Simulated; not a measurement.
# The cost of calculations on CH5FSi3

CH5FSi3 (SMILES F[Si]1=[SiH]C[SiH2]1) has 10 atoms, and is taken here as neutral and with spin multiplicity 1. A run at the r²SCAN-D4/def2-SVP level (107 basis functions) needed 2.0 s, on 2 threads of an Arm Neoverse V1. Every run below took under ten seconds.

Neighbour distances include: Si–Si 2.32 to 2.35 Å, Si–F 1.67 Å, Si–C 1.91 to 1.93 Å, Si–H 1.47 to 1.49 Å. Single points, run with an electronic-structure code. Each one ran with 2 threads of an Arm Neoverse V1.

| Method | Basis | Energy (hartree) | Wall time | Notes |
| --- | --- | --- | --- | --- |
| r²SCAN-D4 | def2-SVP (107 functions) | −1008.87082 | 2.0 s | no search from other starts |
| HF | STO-3G (42 functions) | −995.07464 | 0.20 s |  |

No cost ratio is given, since the runs differ in settings.

The r²SCAN-D4/def2-SVP run was launched with `dft run input.yaml --threads 2 --pin off --max-ram 4350MiB --events-out events.jsonl --progress --plain --runs-dir runs`.

Times are wall-clock times, each measured once on a host shared with other jobs, which makes it rough. The times of the program are those of a development build of December 2026. Unless noted, its times include a search for a lower state from other starts. The results hold for the settings shown, and need not be converged.
